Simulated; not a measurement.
# How long does r²SCAN take for NbAgF6?

The system is a crystal of composition NbAgF6. A relaxation of cell and atoms at the r²SCAN level (16 atoms, 4×4×2 k mesh) took 2.1 min, on 1 thread of an Arm Neoverse V2.

Starting cell: 16 atoms, space group P4_2/mcm, edges of 5.106, 5.106 and 9.659 Å, angles of 90°, 15.74 Å³ per atom. Relaxations of cell and atoms, computed with an electronic-structure code. Settings: a 4×4×2 k mesh; no spin polarisation.
- PBE (plane waves to 420 eV with PAW): 49 s on 1 thread of an Intel Xeon Platinum 8275CL (Skylake/Cascade Lake); relaxed volume 15.85 Å³/atom, gap 3.31 eV
- r²SCAN (plane waves to 500 eV with PAW): 2.1 min on 1 thread of an Arm Neoverse V2; relaxed volume 14.57 Å³/atom, gap 3.22 eV

No ratio is drawn from the two times, since the runs differ in hardware and settings.

The r²SCAN run was launched with `dft run input.yaml --threads 1 --pin off --max-ram 2560MiB --backend cpu --events-out ev --progress --plain --runs-dir out`.

Times are wall-clock times, each measured once on a host shared with other jobs, which makes it rough. The times of the program are those of a development build of December 2026. Gaps are read on the k mesh, which can miss the band edges. The results hold for the settings shown, and need not be converged.
